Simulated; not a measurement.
# GaAsSe3: results and run times by method

The system is a crystal of composition GaAsSe3. A relaxation of cell and atoms at the r²SCAN+rVV10 level (10 atoms, 6×6×6 k mesh) took 3.5 min, on 4 threads of an Arm Neoverse V2.

Starting cell: 10 atoms, space group I4/mcm, edges of 7.111 Å, angles of 124.5°, 124.5° and 82.4°, 23.48 Å³ per atom. Relaxation of cell and atoms, run with an electronic-structure code. Further output: fields on a grid. Settings: plane waves to 500 eV with PAW; a 6×6×6 k mesh; no spin polarisation. r²SCAN+rVV10 took 3.5 min on 4 threads of an Arm Neoverse V2. Result: relaxed volume 24.32 Å³/atom, no gap.

Starting cell: 10 atoms, space group I4/mcm, edges of 7.161 Å, angles of 120.2°, 120.2° and 89.7°, 25.90 Å³ per atom. Relaxation of cell and atoms, computed with an electronic-structure code. Further output: fields on a grid. Settings: plane waves to 420 eV with PAW; a 4×4×4 k mesh; no spin polarisation. PBEsol took 93 s on 4 threads of an Arm Neoverse V2. Result: relaxed volume 23.48 Å³/atom, no gap.

The r²SCAN+rVV10 run was launched with `dft run input.yaml --threads 4 --pin off --max-ram 4608MiB --backend cpu --events-out ev --progress --plain --runs-dir out`.

Each time is the wall time of a single run on a host shared with other jobs, which makes it rough. The times of the program are those of a development build of December 2026. The results hold for the settings shown, and need not be converged.
